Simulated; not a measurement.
The cost of calculations on WNi2S4

The system is a crystal of composition WNi2S4. A relaxation of cell and atoms at the r²SCAN+U level (7 atoms, 4×4×4 k mesh) finished in 18 min, on 1 thread of an Arm Neoverse V2.

Starting cell: 7 atoms, space group I-42m, edges of 5.437, 5.437 and 6.329 Å, angles of 64.6°, 64.6° and 90°, 21.23 Å³ per atom. Relaxation of cell and atoms, computed with an electronic-structure code. Settings: plane waves to 500 eV with PAW; a 4×4×4 k mesh; spin-polarised. r²SCAN+U (U = 1.66 eV on Ni, 2.56 eV on W) took 18 min on 1 thread of an Arm Neoverse V2. Result: relaxed volume 22.02 Å³/atom, net moment 2.00 μB.

Another cell: 7 atoms, space group I-42m, edges of 5.446, 5.446 and 6.340 Å, angles of 64.6°, 64.6° and 90°, 21.34 Å³ per atom. Single point with forces, stress and fields on a grid, computed with an electronic-structure code. Settings: plane waves to 420 eV with PAW; a 4×4×4 k mesh; no spin polarisation. PBE took 12 s on 1 thread of an Arm Neoverse V1. Result: no gap, pressure 3.3 GPa, largest force 1.383 eV/Å.

The forces show that the atoms are well away from equilibrium.

The r²SCAN+U run was launched with:
    dft run input.yaml --threads 1 --pin off --max-ram 2560MiB --backend cpu --events-out ev --progress --plain --runs-dir out

Each time is the wall time of a single run on a shared host, where other jobs can slow it. The program was a development build of December 2026, and later builds may differ in speed. With spin, its times can include a search for a lower state. The results hold for the settings shown, and need not be converged.
